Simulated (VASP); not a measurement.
# I at 2 levels of theory: results, times and hardware

The system is a crystal of composition I. A relaxation of cell and atoms at the r²SCAN level (1 atom, 18×18×16 k mesh) took 1.7 h in VASP, with 1 MPI rank on an AMD EPYC (Zen 5).

Starting cell: 1 atom, space group P6/mmm, edges of 3.832, 3.832 and 3.581 Å, angles of 90°, 90° and 120°, 45.54 Å³ per atom. Relaxations of cell and atoms, computed with VASP 6.6.1. Settings: no spin polarisation.

| Method | Basis | k mesh | Relaxed volume (Å³/atom) | Gap (eV) | Wall time | Hardware |
| --- | --- | --- | --- | --- | --- | --- |
| PBEsol | PAW (I), 600 eV | 6×6×6 | 35.34 | none | 17 s | 1 MPI rank, Intel Xeon 6975P-C (Granite Rapids) |
| r²SCAN | PAW (I), 550 eV | 18×18×16 | 46.17 | none | 1.7 h | 1 MPI rank, AMD EPYC (Zen 5) |

No cost ratio is given, since the runs differ in hardware and settings. The time of r²SCAN includes a first relaxation with PBE, which took 13 min. A busy host probably lengthened the run of PBEsol.

Each step of the r²SCAN run was launched with `mpirun -np 1 vasp_std > vasp.out`.

Times are wall-clock times, each measured once on a shared host, where other jobs can slow it. The results hold for the settings shown, and need not be converged.
